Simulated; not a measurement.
# Be32AuS32 at 2 levels of theory: results, times and hardware

The system is a supercell of composition Be32AuS32 with a charge of +1 per cell. A run at the HSE06 level (65 atoms, 1×1×1 shifted k mesh) took 13 s, on one NVIDIA GB300 GPU and 8 threads of an Arm Neoverse V2. Every run below took under a minute.

Cell: 65 atoms, edges of 9.676 Å, angles of 90°, 13.94 Å³ per atom. Single point with forces, populations and analysis of states, computed with an electronic-structure code. Settings: plane waves to 420 eV with PAW; a 1×1×1 shifted k mesh; no spin polarisation; symmetry off. HSE06 took 13 s on one NVIDIA GB300 GPU and 8 threads of an Arm Neoverse V2. Result: largest force 0.133 eV/Å.

At one k point in this cell, the results of HSE06 may be off.

Starting cell: 65 atoms, edges of 9.676 Å, angles of 90°, 13.94 Å³ per atom. Its atoms' positions may differ from those above. Relaxation of the atoms, run with an electronic-structure code. Further output: populations. Settings: plane waves to 420 eV with PAW; a 1×1×1 shifted k mesh; no spin polarisation; symmetry off. PBEsol took 14 s on one NVIDIA GB300 GPU and 8 threads of an Arm Neoverse V2. Result: gap 3.22 eV.

The HSE06 run was launched with `dft run in.yaml --threads 8 --pin off --max-ram 118750MiB --runs-dir r --events-out ev --progress --plain --backend cuda --devices 0,`.

Times are wall-clock times, each measured once on a shared host, where other jobs can slow it. Other jobs may have used the GPU too. The program was a development build of December 2026, and later builds may differ in speed. Gaps lie between the cell's highest filled and lowest empty level on the k mesh. The results hold for the settings shown, and need not be converged.
